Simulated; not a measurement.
Si2H5I at 11 levels of theory: results, times and hardware

Si2H5I (SMILES [SiH3][SiH2]I) has 8 atoms, and is taken here as neutral and with spin multiplicity 1. A run at the CCSD(T)/def2-TZVPP level (204 basis functions) finished in 1.8 min, on 2 threads of an Arm Neoverse V1. Every run below took under five minutes.

Neighbour distances: Si–I 2.45 Å, Si–Si 2.34 Å, Si–H 1.48 to 1.49 Å. Single points, run with an electronic-structure code. Settings: core potential. Hardware for each run: 2 threads of an Arm Neoverse V1.

Method      Basis                       Energy (hartree)  Correlation energy (hartree)  HOMO–LUMO gap (eV)  Dipole (D)  Wall time  Notes
LDA         def2-TZVPP (204 functions)  −876.96014        –                             4.44                –           1.6 s
revPBE-D4   def2-TZVPP (204 functions)  −879.68374        –                             4.57                –           2.6 s
B97M-V      def2-TZVPP (204 functions)  −879.58315        –                             5.05                –           14 s
r²SCAN-D4   def2-TZVPP (204 functions)  −879.80877        –                             5.06                1.26        6.5 s      also forces
HSE06-D4    def2-TZVPP (204 functions)  −879.50311        –                             5.67                –           4.5 s
PBE0-D4     def2-TZVPP (204 functions)  −879.51884        –                             6.43                –           4.2 s
r²SCANh-D4  def2-TZVPP (204 functions)  −879.79636        –                             5.74                –           7.0 s
B2PLYP      def2-TZVPP (204 functions)  −879.33065        –                             –                   –           7.5 s      14 frozen orbitals
MP2         def2-QZVPP (372 functions)  −878.45361        −0.94103                      –                   –           21 s       14 frozen orbitals
RPA@PBE     def2-TZVPP (204 functions)  −878.58034        −1.13202                      –                   –           6.5 s      14 frozen orbitals
CCSD(T)     def2-TZVPP (204 functions)  −878.27780        −0.78440                      –                   –           1.8 min    14 frozen orbitals

On like hardware and at like settings, B2PLYP/def2-TZVPP took about 4.7 times as long as LDA/def2-TZVPP, RPA@PBE/def2-TZVPP about 4.1 times and CCSD(T)/def2-TZVPP about 69 times. No ratio to LDA/def2-TZVPP is drawn for r²SCAN-D4/def2-TZVPP or MP2/def2-QZVPP, since the runs differ in settings.

The CCSD(T)/def2-TZVPP run was launched with:
    dft run in.yaml --threads 2 --pin off --events-out ev --progress --plain --max-ram 4352MiB

Each time is the wall time of a single run on a shared host, where other jobs can slow it. The program was a development build of December 2026, and later builds may differ in speed. Unless noted, its times include a search for a lower state from other starts. The results hold for the settings shown, and need not be converged.
